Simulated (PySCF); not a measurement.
# Timings for CeH2OCl3: HF and TPSSh

CeH2OCl3 has 7 atoms, and is taken here with a charge of +1 and with spin multiplicity 1. A run at the TPSSh level (108 basis functions) needed 13 s in PySCF, on 2 threads of an Arm Neoverse V1, building on an earlier run. Every run below took under a minute.

Neighbour distances: Ce–Cl 2.43 to 2.44 Å, Ce–O 2.40 Å, O–H 0.97 Å. Single points with forces, computed with PySCF 2.14.0. Settings: Ce lcecp-2-SVP with ECP46, Cl def2-SVP, O def2-SVP, H def2-SVP (108 functions); density fitting; started from an earlier run. Each one ran with 2 threads of an Arm Neoverse V1.
- HF: 4.0 s; energy −1492.10870 hartree, HOMO–LUMO gap 12.76 eV
- TPSSh: 13 s; energy −1495.14674 hartree, HOMO–LUMO gap 5.39 eV

No ratio is drawn from the two times, because of a start from an earlier run.

The TPSSh run was launched with `OMP_NUM_THREADS=2 python run.py`.

Each time is the wall time of a single run on a host shared with other jobs, which makes it rough. The results hold for the settings shown, and need not be converged.
